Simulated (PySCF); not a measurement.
# Timings for ZnHSF: RPA@PBE and G₀W₀@PBE0

The system is ZnHSF in a periodic box. A run at the G₀W₀@PBE0 level (4 atoms, 1×1×1 k mesh) finished in 32 s in PySCF, on 2 threads of an Intel Xeon at 2.7 GHz, building on an earlier run. Every run below took under a minute.

Cell: 4 atoms, edges of 11.000, 10.000 and 13.000 Å, angles of 90°. Single points, computed with PySCF 2.14.0. Settings: Gaussian basis 6-31g* (all-electron); a 1×1×1 k mesh; no spin polarisation; integrals read from an earlier run. Each run used 2 threads of an Intel Xeon at 2.7 GHz.

| Method | Gap (eV) | Correlation energy (eV/atom) | Wall time | Notes |
| --- | --- | --- | --- | --- |
| RPA@PBE | – | −5.648 | 31 s | 11 frozen bands; time includes a second solve with a finite-size correction |
| G₀W₀@PBE0 | 10.39 | – | 32 s | 11 frozen bands |

No ratio is drawn from the two times, because of a start from an earlier run. The 10.39 eV of G₀W₀@PBE0 is a quasiparticle gap; its starting point has 6.59 eV.

The G₀W₀@PBE0 run was launched with `OMP_NUM_THREADS=2 python -u run.py > log`.

Each time is the wall time of a single run on a shared host, where other jobs can slow it. Gaps lie between the cell's highest filled and lowest empty level on the k mesh. Results belong to these settings; their convergence is not shown here.
